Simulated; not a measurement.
# C2H6AlN at 6 levels of theory: results, times and hardware

C2H6AlN has 10 atoms, and is taken here with a charge of −1 and with spin multiplicity 2. A run at the CCSD(T)/def2-SVP level (90 basis functions) took 24 s, on 1 thread of an Arm Neoverse V1.

Neighbour distances include: Al–N 1.90 Å, C–N 1.22 Å, C–C 1.52 Å, Al–H 1.63 to 1.64 Å. Single points, computed with an electronic-structure code. Settings: def2-SVP (90 functions); unrestricted. Hardware for each run: 1 thread of an Arm Neoverse V1.

| Method | Energy (hartree) | Correlation energy (hartree) | Wall time | Notes |
| --- | --- | --- | --- | --- |
| PBE | −376.49607 | – | 3.9 s |  |
| HF | −375.39892 | – | 2.9 s |  |
| B3LYP | −376.84660 | – | 4.8 s |  |
| ωB97M-V | −376.72141 | – | 20 s |  |
| MP2 | −375.90720 | −0.50828 | 2.5 s | 8 frozen orbitals |
| CCSD(T) | −375.97302 | −0.57410 | 24 s | 8 frozen orbitals |

No ratio to PBE is drawn for the higher levels, because of different settings or searches for a lower state. MP2 gives 89 % of the correlation energy of CCSD(T).

The CCSD(T) run was launched with `dft run job.yaml --threads 1 --pin off --max-ram 3480MiB --events-out events.jsonl --progress --plain --runs-dir runs`.

Each time is the wall time of a single run on a host shared with other jobs, which makes it rough. The program was a development build of December 2026, and later builds may differ in speed. Unless noted, its times include a search for a lower state from other starts. Results belong to these settings; their convergence is not shown here.
